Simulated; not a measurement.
# Cd5Se2S3 at 3 levels of theory: results, times and hardware

The system is a crystal of composition Cd5Se2S3. A run at the r²SCAN level (10 atoms, 12×12×12 k mesh) finished in 28 min, on 4 threads of an Intel Xeon at 2.5 GHz (Skylake/Cascade Lake).

Cell: 10 atoms, space group R3m, edges of 17.610 Å, angles of 13.9°, 27.46 Å³ per atom. Single points with forces and stress, computed with an electronic-structure code. Settings: no spin polarisation.

| Method | Basis | k mesh | Gap (eV) | Pressure (GPa) | Largest force (eV/Å) | Wall time | Hardware | Notes |
| --- | --- | --- | --- | --- | --- | --- | --- | --- |
| LDA | PAW, 420 eV | 12×12×12 | 0.32 | −4.6 | 0.051 | 12 min | 4 threads, Arm Neoverse V2 | also bands on a path, DOS, Bader charges and populations |
| PBE | PAW, 420 eV | 6×6×6 | 0.58 | 0.0 | 0.003 | 15 s | 4 threads, Arm Neoverse V2 |  |
| r²SCAN | PAW, 500 eV | 12×12×12 | 1.03 | −1.4 | 0.020 | 28 min | 4 threads, Intel Xeon at 2.5 GHz (Skylake/Cascade Lake) | also bands on a path, DOS, Bader charges, populations and fields on a grid |

No ratio to PBE is drawn for r²SCAN, since the runs differ in hardware and settings.

The r²SCAN run was launched with `dft run input.yaml --threads 4 --pin off --max-ram 8192MiB --backend cpu --events-out ev --progress --plain --runs-dir out`.

Each time is the wall time of a single run on a host shared with other jobs, which makes it rough. The program was a development build of December 2026, and later builds may differ in speed. Gaps are read on the k mesh, which can miss the band edges. The results hold for the settings shown, and need not be converged.
